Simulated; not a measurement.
# Timings for C2H9AlOSi: r²SCAN, CCSD(T) and more

C2H9AlOSi has 14 atoms, and is taken here as neutral and with spin multiplicity 1. A run at the CCSD(T)/def2-SVP level (123 basis functions) took 9.3 s, on 2 threads of an Intel Xeon Platinum 8488C (Sapphire Rapids). Every run below took under ten seconds.

Neighbour distances include: Si–O 1.66 Å, Al–O 1.70 Å, Si–C 1.88 Å, C–C 1.53 Å. Single points, computed with an electronic-structure code. Each run used 2 threads of an Intel Xeon Platinum 8488C (Sapphire Rapids).

| Method | Basis | Energy (hartree) | Correlation energy (hartree) | HOMO–LUMO gap (eV) | Dipole (D) | Wall time | Notes |
| --- | --- | --- | --- | --- | --- | --- | --- |
| PBE0 | def2-SVPD (183 functions) | −688.16471 | – | 6.96 | 0.68 | 4.8 s | also forces |
| MP2 | def2-TZVPP (303 functions) | −687.67431 | −0.79500 | – | – | 6.9 s | 13 frozen orbitals |
| CCSD(T) | def2-SVP (123 functions) | −687.22341 | −0.71766 | – | – | 9.3 s | 13 frozen orbitals |

No ratio to PBE0/def2-SVPD is drawn for MP2/def2-TZVPP or CCSD(T)/def2-SVP, since the runs differ in settings.

Another geometry was used too. Neighbour distances include: Si–O 1.65 Å, Al–O 1.66 Å, Si–C 1.90 Å, C–C 1.53 Å. Single point, computed with an electronic-structure code. Settings: def2-SVP (123 functions); no search from other starts. r²SCAN-D4 took 1.7 s on 2 threads of an Intel Xeon Platinum 8488C (Sapphire Rapids). Result: energy −688.42563 hartree.

The CCSD(T)/def2-SVP run was launched with `dft run input.yaml --threads 2 --pin off --max-ram 4350MiB --events-out events.jsonl --progress --plain --runs-dir runs`.

Each time is the wall time of a single run on a shared host, where other jobs can slow it. The program was a development build of December 2026, and later builds may differ in speed. Unless noted, its times include a search for a lower state from other starts. Results belong to these settings; their convergence is not shown here.
